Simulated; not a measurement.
# Timings for ZrBr2Cl2: LDA, CCSD(T) and more

ZrBr2Cl2 (SMILES [Cl][Zr]([Cl])([Br])[Br]) has 5 atoms, and is taken here as neutral and with spin multiplicity 1. A run at the CCSD(T)/def2-TZVPP level (236 basis functions) needed 11 s, on 8 threads of an AMD EPYC 9B45 (Zen 5). Every run below took under a minute.

Neighbour distances: Zr–Br 2.47 Å, Zr–Cl 2.31 Å. Single points, run with an electronic-structure code. Settings: core potential. Each run used 8 threads of an AMD EPYC 9B45 (Zen 5).

| Method | Basis | Energy (hartree) | Correlation energy (hartree) | HOMO–LUMO gap (eV) | Dipole (D) | Wall time | Notes |
| --- | --- | --- | --- | --- | --- | --- | --- |
| LDA | def2-TZVPP (236 functions) | −6105.93652 | – | 4.22 | – | 0.45 s |  |
| BLYP-D4 | def2-TZVPP (236 functions) | −6116.15810 | – | 4.24 | – | 0.75 s |  |
| B97M-V | def2-TZVPP (236 functions) | −6114.97799 | – | 4.85 | – | 2.3 s |  |
| r²SCAN-D4 | def2-TZVPP (236 functions) | −6116.06789 | – | 4.72 | 0.09 | 1.6 s | also forces |
| HSE06-D4 | def2-TZVPP (236 functions) | −6115.21399 | – | 5.49 | – | 1.4 s |  |
| PBE0-D4 | def2-TZVPP (236 functions) | −6115.22127 | – | 6.25 | – | 1.4 s |  |
| r²SCAN0-D4 | def2-TZVPP (236 functions) | −6116.01727 | – | 6.56 | – | 2.1 s |  |
| B2PLYP | def2-TZVPP (236 functions) | −6115.01847 | – | – | – | 1.9 s | 28 frozen orbitals |
| MP2 | def2-QZVPP (399 functions) | −6112.85415 | −1.99551 | – | – | 5.0 s | 28 frozen orbitals |
| RPA@PBE | def2-TZVPP (236 functions) | −6112.56688 | −1.92327 | – | – | 1.6 s | 28 frozen orbitals |
| CCSD(T) | def2-TZVPP (236 functions) | −6112.08265 | −1.35240 | – | – | 11 s | 28 frozen orbitals |

With matching settings and hardware, B2PLYP/def2-TZVPP took about 0.80 times as long as B97M-V/def2-TZVPP, RPA@PBE/def2-TZVPP about 0.67 times and CCSD(T)/def2-TZVPP about 4.8 times. A ratio under one can come from fewer iterations or a quieter host. No ratio to B97M-V/def2-TZVPP is drawn for MP2/def2-QZVPP, since the runs differ in settings.

The CCSD(T)/def2-TZVPP run was launched with `dft run in.yaml --threads 8 --pin off --events-out ev --progress --plain --max-ram 18278MiB`.

Times are wall-clock times, each measured once on a host shared with other jobs, which makes it rough. The program was a development build of December 2026, and later builds may differ in speed. Unless noted, its times include a search for a lower state from other starts. The results hold for the settings shown, and need not be converged.
